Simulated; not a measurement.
# What HF and r²SCAN cost for CH2FGaS

CH2FGaS (SMILES [CH2][S].[F][Ga]) has 6 atoms, and is taken here as neutral and with spin multiplicity 3, which need not be its ground state. A run at the r²SCAN-D4/def2-SVP level (88 basis functions) finished in 3.9 s, on 2 threads of an Arm Neoverse V1. Every run below took under ten seconds.

Neighbour distances: Ga–F 1.82 Å, C–S 1.71 Å, C–H 1.09 Å. No bond of normal length joins CH2S and GaF, which come within 2.48 Å. Single points, run with an electronic-structure code. Settings: unrestricted. Hardware for each run: 2 threads of an Arm Neoverse V1.

| Method | Basis | Energy (hartree) | Wall time | Notes |
| --- | --- | --- | --- | --- |
| r²SCAN-D4 | def2-SVP (88 functions) | −2461.58096 | 3.9 s | no search from other starts |
| HF | STO-3G (39 functions) | −2430.70090 | 3.6 s |  |

No ratio is drawn from the two times, since the runs differ in settings. ⟨S²⟩ of the unrestricted determinant reaches 2.19, against 2.00 for a pure spin state.

The r²SCAN-D4/def2-SVP run was launched with `dft run input.yaml --threads 2 --pin off --max-ram 4350MiB --events-out events.jsonl --progress --plain --runs-dir runs`.

Times are wall-clock times, each measured once on a shared host, where other jobs can slow it. The times of the program are those of a development build of December 2026. Unless noted, its times include a search for a lower state from other starts. Results belong to these settings; their convergence is not shown here.
